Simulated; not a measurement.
# C6H14FGa: results and run times by method

C6H14FGa has 22 atoms, and is taken here with a charge of +1 and with spin multiplicity 2. A run at the CCSD(T)/def2-TZVPP level (461 basis functions) finished in 6.6 min, on one NVIDIA H100 GPU and 4 threads of an AMD EPYC 7R13 (Zen 3). Every run below took under ten minutes.

Neighbour distances: Ga–F 1.78 Å, Ga–C 1.98 Å, C–C 1.52 to 1.53 Å, C–H 1.09 to 1.10 Å. Single points, run with an electronic-structure code. Settings: unrestricted. Each one ran with one NVIDIA H100 GPU and 4 threads of an AMD EPYC 7R13 (Zen 3).

| Method | Basis | Energy (hartree) | Correlation energy (hartree) | Wall time | Notes |
| --- | --- | --- | --- | --- | --- |
| PBE-D4 | def2-TZVPP (461 functions) | −2260.92907 | – | 4.0 s |  |
| r²SCAN-D4 | def2-TZVPP (461 functions) | −2261.44219 | – | 4.0 s |  |
| B3LYP-D4 | def2-TZVPP (461 functions) | −2261.72303 | – | 4.4 s |  |
| PBE0-D4 | def2-TZVPP (461 functions) | −2261.00084 | – | 3.3 s |  |
| ωB97M-V | def2-TZVPP (461 functions) | −2261.34985 | – | 6.0 s |  |
| B2PLYP | def2-TZVPP (461 functions) | −2260.97774 | – | 7.5 s | 16 frozen orbitals |
| MP2 | def2-QZVPP (908 functions) | −2259.82125 | −1.84502 | 17 s | 16 frozen orbitals |
| CCSD(T) | def2-TZVPP (461 functions) | −2259.55860 | −1.63843 | 6.6 min | 16 frozen orbitals |

No ratio to PBE-D4/def2-TZVPP is drawn for the higher levels, because of different settings or searches for a lower state.

The CCSD(T)/def2-TZVPP run was launched with `dft run in.yaml --threads 4 --pin off --events-out ev --progress --plain --max-ram 46080MiB --backend cuda --devices 0, --max-vram 37GiB`.

Times are wall-clock times, each measured once on a host shared with other jobs, which makes it rough. Other jobs may have used the GPU too. The program was a development build of December 2026, and later builds may differ in speed. Unless noted, its times include a search for a lower state from other starts. Results belong to these settings; their convergence is not shown here.
